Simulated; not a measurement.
# The cost of calculations on BeF

BeF has 2 atoms, and is taken here as neutral and with spin multiplicity 4, which need not be its ground state. A run at the CCSD(T)/def2-QZVPP level (93 basis functions) finished in 9.0 s, on 4 threads of an Arm Neoverse V2.

Neighbour distances: Be–F 1.37 Å. Single points, run with an electronic-structure code. Settings: def2-QZVPP (93 functions); unrestricted.

| Method | Energy (hartree) | Correlation energy (hartree) | Wall time | Hardware | Notes |
| --- | --- | --- | --- | --- | --- |
| BLYP | −114.28503 | – | 4.9 s | 1 thread, Arm Neoverse V2 |  |
| PBE | −114.17098 | – | 4.7 s | 1 thread, Arm Neoverse V2 |  |
| B97M-V | −114.27917 | – | 12 s | 1 thread, Arm Neoverse V2 |  |
| r²SCAN | −114.25494 | – | 12 s | 1 thread, Arm Neoverse V2 |  |
| HF | −113.87083 | – | 1.4 s | 1 thread, Arm Neoverse V2 |  |
| B3LYP | −114.30781 | – | 1.6 s | 1 thread, Arm Neoverse V2 |  |
| PBE0 | −114.18501 | – | 2.0 s | 1 thread, Arm Neoverse V2 |  |
| ωB97M-V | −114.25761 | – | 8.0 s | 1 thread, Arm Neoverse V2 |  |
| B2PLYP | −114.23575 | – | 2.5 s | 1 thread, Arm Neoverse V2 | 2 frozen orbitals |
| CCSD(T) | −114.11756 | −0.24672 | 9.0 s | 4 threads, Arm Neoverse V2 | 2 frozen orbitals |

No ratio to PBE is drawn for the higher levels, because of different hardware or searches for a lower state.

The CCSD(T) run was launched with `dft run in.yaml --threads 4 --pin off --events-out ev --progress --plain --max-ram 9574MiB`.

Times are wall-clock times, each measured once on a shared host, where other jobs can slow it. The times of the program are those of a development build of December 2026. Unless noted, its times include a search for a lower state from other starts. The results hold for the settings shown, and need not be converged.
